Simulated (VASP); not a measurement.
# How long does r²SCAN take for BaH4O3?

The system is a crystal of composition BaH4O3. A run at the r²SCAN level (16 atoms, 5×3×3 k mesh) needed 15 min in VASP, with 1 MPI rank on an AMD EPYC 9R45 (Zen 5).

Cell: 16 atoms, space group P2_1, edges of 3.989, 7.007 and 6.388 Å, angles of 90°, 90.8° and 90°, 11.16 Å³ per atom. Single points with forces, stress and field gradients, computed with VASP 6.6.1. Settings: a 5×3×3 k mesh; no spin polarisation.

| Method | Basis | Gap (eV) | Pressure (GPa) | Largest force (eV/Å) | Wall time | Hardware | Notes |
| --- | --- | --- | --- | --- | --- | --- | --- |
| PBE | PAW (Ba_sv, H, O), 520 eV | 4.21 | −0.2 | 0.306 | 4.0 min | 1 MPI rank, Intel Xeon Platinum 8375C (Ice Lake) | symmetry off |
| RPBE | PAW (Ba_sv, H, O), 520 eV | 4.49 | 2.0 | 0.415 | 3.1 min | 1 MPI rank, Intel Xeon Platinum 8375C (Ice Lake) |  |
| r²SCAN | PAW (Ba_sv, H_h, O_h), 910 eV | 4.74 | −2.8 | 0.747 | 15 min | 1 MPI rank, AMD EPYC 9R45 (Zen 5) |  |

No ratio to PBE is drawn for r²SCAN, since the runs differ in hardware and settings. The time of r²SCAN includes a first step with PBE, which took 4.0 min.

Each step of the r²SCAN run was launched with `mpirun -np 1 vasp_std > vasp.out`.

Times are wall-clock times, each measured once on a host shared with other jobs, which makes it rough. Gaps are read on the k mesh, which can miss the band edges. Results belong to these settings; their convergence is not shown here.
